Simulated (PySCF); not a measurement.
Timings for CH6NSi: CAM-B3LYP and MP2

CH6NSi (SMILES C[N-][SiH3]) has 9 atoms, and is taken here with a charge of −1 and with spin multiplicity 3, which need not be its ground state. A run at the MP2/def2-TZVPD level (171 basis functions) took 59 s in PySCF, on 1 thread of an Arm Neoverse V1. Every run below took under five minutes.

Neighbour distances: Si–N 1.65 Å, C–N 1.42 Å, Si–H 1.49 to 1.52 Å, C–H 1.11 Å. Single points, run with PySCF 2.14.0. Settings: unrestricted. Each run used 1 thread of an Arm Neoverse V1.

Method     Basis                       Energy (hartree)  Correlation energy (hartree)  Wall time  Notes
CAM-B3LYP  def2-TZVP (135 functions)   −385.80999        –                             68 s       density fitting with cc-pvqz-jkfit
MP2        def2-TZVPD (171 functions)  −385.14965        −0.47457                      59 s       7 frozen orbitals

No ratio is drawn from the two times, since the runs differ in settings. The highest filled level lies above zero in at least one run, where the extra charge is then held only by the finite basis.

The MP2/def2-TZVPD run was launched with:
    OMP_NUM_THREADS=1 python run.py

Times are wall-clock times, each measured once on a shared host, where other jobs can slow it. The results hold for the settings shown, and need not be converged.
